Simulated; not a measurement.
# AlH3O2BrF: results and run times by method

AlH3O2BrF has 8 atoms, and is taken here as neutral and with spin multiplicity 1. A run at the CCSD(T)/def2-TZVPP level (225 basis functions) finished in 83 s, on 8 threads of an AMD EPYC 7R43 (Zen 3). Every run below took under five minutes.

Neighbour distances include: Al–Br 2.79 Å, Al–F 1.66 Å, Al–O 1.69 Å, Br–H 1.43 Å. Single points, run with an electronic-structure code. Each one ran with 8 threads of an AMD EPYC 7R43 (Zen 3).

| Method | Basis | Energy (hartree) | Correlation energy (hartree) | HOMO–LUMO gap (eV) | Wall time | Notes |
| --- | --- | --- | --- | --- | --- | --- |
| BLYP-D4 | def2-TZVPP (225 functions) | −3069.02444 | – | – | 1.1 s |  |
| PBE-D4 | def2-TZVPP (225 functions) | −3068.23746 | – | – | 1.2 s |  |
| B97M-V | def2-TZVPP (225 functions) | −3068.40815 | – | – | 3.9 s |  |
| r²SCAN-D4 | def2-TZVPP (225 functions) | −3068.86345 | – | – | 2.2 s |  |
| HF | STO-3G (45 functions) | −3031.23642 | – | – | 0.20 s |  |
| B3LYP-D4 | def2-TZVPP (225 functions) | −3069.07773 | – | – | 1.9 s |  |
| PBE0-D4 | def2-TZVPP (225 functions) | −3068.34763 | – | 7.88 | 1.9 s |  |
| ωB97M-V | def2-TZVPP (225 functions) | −3068.78878 | – | – | 4.2 s |  |
| B2PLYP | def2-TZVPP (225 functions) | −3068.37364 | – | – | 2.9 s | 17 frozen orbitals |
| MP2 | def2-QZVPP (420 functions) | −3067.14637 | −1.49528 | – | 9.5 s | 17 frozen orbitals |
| RPA@PBE | def2-TZVPP (225 functions) | −3067.18150 | −1.66407 | – | 3.2 s | 17 frozen orbitals |
| CCSD(T) | def2-TZVPP (225 functions) | −3066.73460 | −1.15328 | – | 83 s | 17 frozen orbitals |

At the same numerical settings on the same kind of machine, B2PLYP/def2-TZVPP took about 2.4 times as long as PBE-D4/def2-TZVPP, RPA@PBE/def2-TZVPP about 2.6 times and CCSD(T)/def2-TZVPP about 69 times. No ratio to PBE-D4/def2-TZVPP is drawn for MP2/def2-QZVPP, since the runs differ in settings.

The CCSD(T)/def2-TZVPP run was launched with `dft run in.yaml --threads 8 --pin off --events-out ev --progress --plain --max-ram 19148MiB`.

Each time is the wall time of a single run on a shared host, where other jobs can slow it. The program was a development build of December 2026, and later builds may differ in speed. Unless noted, its times include a search for a lower state from other starts. The results hold for the settings shown, and need not be converged.
